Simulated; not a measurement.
What PBE and CCSD(T) cost for GeH6OF2

GeH6OF2 has 10 atoms, and is taken here as neutral and with spin multiplicity 1. A run at the CCSD(T)/def2-TZVPP level (225 basis functions) finished in 53 s, on 8 threads of an Intel Xeon Platinum 8259CL (Cascade Lake). Every run below took under a minute.

Neighbour distances: Ge–O 1.82 Å, Ge–H 1.52 to 1.54 Å, F–H 0.94 to 0.98 Å, O–H 0.96 Å. No bond of normal length joins GeH4O, HF and HF, which come within 1.49 Å. The geometry need not be a minimum. Single points, computed with an electronic-structure code. Each one ran with 8 threads of an Intel Xeon Platinum 8259CL (Cascade Lake).

Method     Basis                       Energy (hartree)  Correlation energy (hartree)  HOMO–LUMO gap (eV)  Wall time  Notes
LDA        def2-TZVPP (225 functions)  −2350.66954       –                             –                   0.65 s
PBE-D4     def2-TZVPP (225 functions)  −2355.09729       –                             –                   0.95 s
B97M-V     def2-TZVPP (225 functions)  −2355.19881       –                             –                   2.8 s
r²SCAN-D4  def2-TZVPP (225 functions)  −2355.55703       –                             –                   1.6 s
HF         STO-3G (39 functions)       −2325.09661       –                             –                   0.15 s
B3LYP-D4   def2-TZVPP (225 functions)  −2355.75307       –                             –                   1.2 s
PBE0-D4    def2-TZVPP (225 functions)  −2355.15359       –                             8.81                1.4 s
ωB97M-V    def2-TZVPP (225 functions)  −2355.47893       –                             –                   3.1 s
PBE-QIDH   def2-TZVPP (225 functions)  −2354.79637       –                             –                   2.3 s      12 frozen orbitals
MP2        def2-QZVPP (440 functions)  −2354.21355       −1.40137                      –                   9.0 s      12 frozen orbitals
RPA@PBE    def2-TZVPP (225 functions)  −2354.32904       −1.63868                      –                   2.1 s      12 frozen orbitals
CCSD(T)    def2-TZVPP (225 functions)  −2353.87107       −1.11412                      –                   53 s       12 frozen orbitals

With matching settings and hardware, PBE-QIDH/def2-TZVPP took about 0.82 times as long as B97M-V/def2-TZVPP, RPA@PBE/def2-TZVPP about 0.75 times and CCSD(T)/def2-TZVPP about 19 times. A ratio under one can come from fewer iterations or a quieter host. No ratio to B97M-V/def2-TZVPP is drawn for MP2/def2-QZVPP, since the runs differ in settings.

The CCSD(T)/def2-TZVPP run was launched with:
    dft run in.yaml --threads 8 --pin off --events-out ev --progress --plain --max-ram 19148MiB

Each time is the wall time of a single run on a shared host, where other jobs can slow it. The times of the program are those of a development build of December 2026. Unless noted, its times include a search for a lower state from other starts. Results belong to these settings; their convergence is not shown here.
